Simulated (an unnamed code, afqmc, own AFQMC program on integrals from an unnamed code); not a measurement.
BNH2: results and run times by method

BNH2 has 4 atoms, and is taken here as neutral and with spin multiplicity 1. A run at the CCSDT(Q)/cc-pVTZ level (88 basis functions) finished in 5.5 s in the unnamed code, on one NVIDIA H100 GPU and 2 threads of an AMD EPYC 7R13 (Zen 3).

Neighbour distances: B–N 1.23 Å, N–H 0.99 Å, B–H 1.17 Å. Single points, computed with the unnamed code.

Method    Basis                       Energy (hartree)  Correlation energy (hartree)  HOMO–LUMO gap (eV)  Wall time  Hardware                                            Notes
PBE       cc-pVTZ (88 functions)      −80.72013         –                             7.13                0.45 s     1 thread, AMD EPYC 7R13 (Zen 3)
r²SCAN    cc-pVTZ (88 functions)      −80.77953         –                             –                   0.95 s     1 thread, AMD EPYC 7R13 (Zen 3)
HF        cc-pVTZ (88 functions)      −80.32613         –                             –                   0.31 s     1 thread, AMD EPYC 7R13 (Zen 3)                     unrestricted
B3LYP     cc-pVTZ (88 functions)      −80.84072         –                             –                   0.49 s     1 thread, AMD EPYC 7R13 (Zen 3)
PBE0      cc-pVTZ (88 functions)      −80.72550         –                             9.44                0.49 s     1 thread, AMD EPYC 7R13 (Zen 3)
ωB97M-V   cc-pVTZ (88 functions)      −80.79740         –                             13.74               1.5 s      1 thread, AMD EPYC 7R13 (Zen 3)
PBE-QIDH  cc-pVTZ (88 functions)      −80.71295         –                             –                   0.79 s     1 thread, AMD EPYC 7R13 (Zen 3)                     2 frozen orbitals
RPA@PBE   cc-pVTZ (88 functions)      −80.80511         −0.49535                      –                   0.88 s     1 thread, AMD EPYC 7R13 (Zen 3)                     2 frozen orbitals
CCSD(T)   cc-pVTZ (88 functions)      −80.65586         −0.32972                      –                   1.1 s      1 thread, AMD EPYC 7R13 (Zen 3)                     2 frozen orbitals
CCSD(T)   def2-QZVPP (174 functions)  −80.68070         −0.34716                      –                   10 s       1 thread, Arm Neoverse V2                           2 frozen orbitals
BCCD(T)   cc-pVTZ (88 functions)      −80.65586         −0.32972                      –                   1.5 s      1 thread, AMD EPYC 7R13 (Zen 3)                     2 frozen orbitals
CCSDT(Q)  cc-pVTZ (88 functions)      −80.65703         −0.33089                      –                   5.5 s      1 × NVIDIA H100 + 2 threads, AMD EPYC 7R13 (Zen 3)  2 frozen orbitals
CCSDTQ    6-31G (22 functions)        −80.45612         −0.18979                      –                   15 s       1 thread, AMD EPYC 7R13 (Zen 3)                     2 frozen orbitals
full CI   6-31G (22 functions)        −80.45615         –                             –                   13 s       1 × NVIDIA H100 + 2 threads, AMD EPYC 7R13 (Zen 3)  2 frozen orbitals

At the same numerical settings on the same kind of machine, CCSD(T)/cc-pVTZ took about 0.76 times as long as ωB97M-V/cc-pVTZ. A ratio under one can come from fewer iterations or a quieter host. No ratio to ωB97M-V/cc-pVTZ is drawn for some of the others, because of different hardware or settings or a very short run. CCSDT(Q)/cc-pVTZ lies 1.17 millihartree below CCSD(T)/cc-pVTZ. A busy host probably lengthened the run of full CI/6-31G.

Neighbour distances at the start: B–N 1.23 Å, N–H 0.99 Å, B–H 1.17 Å. Geometry optimisations, computed with the unnamed code.

Method     Basis                      Energy (hartree)  Correlation energy (hartree)  Dipole (D)  Wall time  Hardware                                                 Notes
PBE-D4     def2-TZVPP (90 functions)  −80.72467         –                             0.14        2.5 s      2 threads, Intel Xeon Platinum 8488C (Sapphire Rapids)
r²SCAN-D4  def2-TZVPP (90 functions)  −80.78238         –                             0.04        2.8 s      2 threads, Intel Xeon Platinum 8488C (Sapphire Rapids)
B3LYP-D4   def2-TZVPP (90 functions)  −80.84566         –                             0.01        2.4 s      2 threads, Intel Xeon Platinum 8488C (Sapphire Rapids)
B2PLYP     def2-TZVPP (90 functions)  −80.76880         –                             –           5.2 s      2 threads, Intel Xeon Platinum 8488C (Sapphire Rapids)   2 frozen orbitals
MP2        def2-TZVPP (90 functions)  −80.63304         −0.30421                      –           17 s       1 thread, Intel Xeon at 2.5 GHz (Skylake/Cascade Lake)   2 frozen orbitals
CCSD(T)    cc-pV(T+d)Z                −80.65604         −0.33054                      –           59 s       2 threads, Intel Xeon at 2.5 GHz (Skylake/Cascade Lake)  2 frozen orbitals

No ratio to PBE-D4/def2-TZVPP is drawn for the higher levels, because of different hardware or settings or possibly different numbers of steps.

Neighbour distances: B–N 1.23 Å, N–H 0.99 Å, B–H 1.17 Å. Single point, computed with afqmc (an in-house AFQMC program). Settings: cc-pVDZ (38 functions); 10 correlated electrons; integrals made beforehand. AFQMC/HF (phaseless, with the HF trial state; statistical error 2.17 millihartree) result: energy −80.57386 hartree.

The CCSDT(Q)/cc-pVTZ run was launched with:
    dft run in.yaml --threads 2 --pin off --events-out ev --progress --plain --max-ram 16896MiB --backend cuda --devices 0, --max-vram 18GiB

Each time is the wall time of a single run on a shared host, where other jobs can slow it. Other jobs may have used the GPU too. The times of the unnamed code are those of a development build of December 2026. Unless noted, its times include a search for a lower state from other starts. The results hold for the settings shown, and need not be converged.
